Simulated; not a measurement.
# How long does CCSD(T) take for C5H6OSSe?

C5H6OSSe (SMILES COc1[se]ccc1S) has 14 atoms, and is taken here as neutral and with spin multiplicity 1. A run at the CCSD(T)/def2-SVP level (164 basis functions) needed 39 s, on 2 threads of an Intel Xeon 6975P-C (Granite Rapids).

Neighbour distances include: C–Se 1.88 to 1.91 Å, C–S 1.78 Å, C–O 1.35 to 1.42 Å, C–C 1.37 to 1.44 Å. Single points, run with an electronic-structure code. Each run used 2 threads of an Intel Xeon 6975P-C (Granite Rapids).
- MP2 (def2-TZVPP, 360 functions; 20 frozen orbitals): 19 s; energy −3066.62023 hartree, correlation energy −1.49744 hartree
- CCSD(T) (def2-SVP, 164 functions; 20 frozen orbitals): 39 s; energy −3065.69601 hartree, correlation energy −1.31469 hartree

No cost ratio is given, since the runs differ in settings.

Another geometry was used too. Neighbour distances include: C–Se 1.87 to 1.88 Å, C–S 1.78 Å, C–O 1.35 to 1.41 Å, C–C 1.35 to 1.43 Å. Single point, run with an electronic-structure code. Settings: def2-SVP (164 functions); no search from other starts. r²SCAN-D4 took 2.6 s on 2 threads of an Intel Xeon 6975P-C (Granite Rapids). Result: energy −3068.26814 hartree, HOMO–LUMO gap 3.86 eV.

The CCSD(T)/def2-SVP run was launched with `dft run input.yaml --threads 2 --pin off --max-ram 5220MiB --events-out events.jsonl --progress --plain --runs-dir runs`.

Times are wall-clock times, each measured once on a shared host, where other jobs can slow it. The times of the program are those of a development build of December 2026. Unless noted, its times include a search for a lower state from other starts. The results hold for the settings shown, and need not be converged.
